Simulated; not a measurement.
# GaAlHS at 2 levels of theory: results, times and hardware

GaAlHS has 4 atoms, and is taken here with a charge of +1 and with spin multiplicity 3, which need not be its ground state. A run at the CCSD(T)/cc-pVDZ level (68 basis functions) finished in 69 s, on 1 thread of an Arm Neoverse N1.

Neighbour distances: Ga–Al 2.33 Å, Al–S 2.19 Å, S–H 1.35 Å. Single points, computed with an electronic-structure code. Settings: cc-pVDZ (68 functions). Each run used 1 thread of an Arm Neoverse N1.

| Method | Energy (hartree) | Correlation energy (hartree) | Wall time | Notes |
| --- | --- | --- | --- | --- |
| HF | −2563.00871 | – | 9.0 s | unrestricted |
| CCSD(T) | −2563.24729 | −0.24296 | 69 s | 24 frozen orbitals; restricted open-shell; also forces |

No ratio is drawn from the two times, since the runs differ in settings.

The CCSD(T) run was launched with `dft run in.yaml --threads 1 --pin off --events-out ev --progress --plain --max-ram 2393MiB`.

Each time is the wall time of a single run on a shared host, where other jobs can slow it. The program was a development build of December 2026, and later builds may differ in speed. Unless noted, its times include a search for a lower state from other starts. Results belong to these settings; their convergence is not shown here.
